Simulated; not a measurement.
BSiNH7F: results and run times by method

BSiNH7F has 11 atoms, and is taken here as neutral and with spin multiplicity 1. A geometry optimisation at the B3LYP/6-31G* level (78 basis functions) finished in 2.7 min, on 1 thread of an Arm Neoverse N1. Every run below took under five minutes.

Neighbour distances at the start include: B–F 1.34 Å, B–N 1.47 Å, Si–H 1.47 to 1.49 Å, N–H 1.01 Å. No bond of normal length joins BNH3F and SiH4, which come within 2.18 Å. Geometry optimisation, run with an electronic-structure code. Settings: 6-31G* (78 functions). B3LYP took 2.7 min on 1 thread of an Arm Neoverse N1. Result: energy −473.23289 hartree, dipole 2.64 D.

Neighbour distances at the start include: B–F 1.33 Å, B–N 1.39 Å, Si–H 1.47 to 1.49 Å, N–H 1.01 Å. No bond of normal length joins BNH3F and SiH4, which come within 2.13 Å. Geometry optimisation, computed with an electronic-structure code. Settings: def2-SVP (95 functions). r²SCAN-D4 took 19 s on 2 threads of an AMD EPYC 9R45 (Zen 5). Result: energy −472.87356 hartree, dipole 2.31 D.

The B3LYP/6-31G* run was launched with:
    dft run input.yaml --threads 1 --pin off --max-ram 2048MiB --backend cpu --events-out ev --progress --plain --runs-dir out

Each time is the wall time of a single run on a shared host, where other jobs can slow it. The program was a development build of December 2026, and later builds may differ in speed. Unless noted, its times include a search for a lower state from other starts. The results hold for the settings shown, and need not be converged.
